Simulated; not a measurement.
# The cost of calculations on LuAuO2

The system is a crystal of composition LuAuO2. A run at the HSE06 level (4 atoms, 6×6×6 k mesh) finished in 88 s, on 2 threads of an Arm Neoverse V2.

Cell: 4 atoms, space group R-3m, edges of 6.425 Å, angles of 31.5°, 16.08 Å³ per atom. Single points with forces, stress, populations and fields on a grid, computed with an electronic-structure code. Settings: no spin polarisation. Hardware for each run: 2 threads of an Arm Neoverse V2.

| Method | Basis | k mesh | Gap (eV) | Pressure (GPa) | Largest force (eV/Å) | Wall time | Notes |
| --- | --- | --- | --- | --- | --- | --- | --- |
| PBE | PAW, 420 eV | 12×12×12 | 2.28 | 0.0 | 0.000 | 64 s | also bands on a path, DOS and Bader charges |
| r²SCAN | PAW, 500 eV | 12×12×12 | 2.68 | −3.6 | 0.001 | 35 s |  |
| HSE06 | PAW, 420 eV | 6×6×6 | 3.57 | −2.5 | 0.171 | 88 s |  |

No ratio to PBE is drawn for r²SCAN or HSE06, since the runs differ in settings.

The HSE06 run was launched with `dft run input.yaml --threads 2 --pin off --max-ram 2662MiB --backend cpu --events-out ev --progress --plain --runs-dir out`.

Each time is the wall time of a single run on a host shared with other jobs, which makes it rough. The program was a development build of December 2026, and later builds may differ in speed. Gaps are read on the k mesh, which can miss the band edges. The results hold for the settings shown, and need not be converged.
